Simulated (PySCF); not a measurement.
# The cost of calculations on C4H10BBrO

C4H10BBrO (SMILES CCCOB(C)Br) has 17 atoms, and is taken here as neutral and with spin multiplicity 1. An NMR calculation at the PBE0/pcSseg-1 level (193 basis functions) took 28 s in PySCF, on 1 thread of an Arm Neoverse V1. Every run below took under a minute.

Neighbour distances include: B–Br 1.92 Å, C–O 1.42 Å, B–O 1.32 Å, C–C 1.52 to 1.53 Å. NMR calculations with field gradients, computed with PySCF 2.14.0 (with in-house routines). Settings: pcSseg-1 (193 functions); density fitting. Hardware for each run: 1 thread of an Arm Neoverse V1.

| Method | Mean C shielding (ppm) | Mean H shielding (ppm) | HOMO–LUMO gap (eV) | Wall time |
| --- | --- | --- | --- | --- |
| PBE0 | 155.9 | 29.96 | 8.30 | 28 s |
| X3LYP | 150.3 | 30.05 | 7.96 | 29 s |

No cost ratio is given, since the runs differ in settings.

Times are wall-clock times, each measured once on a host shared with other jobs, which makes it rough. The results hold for the settings shown, and need not be converged.
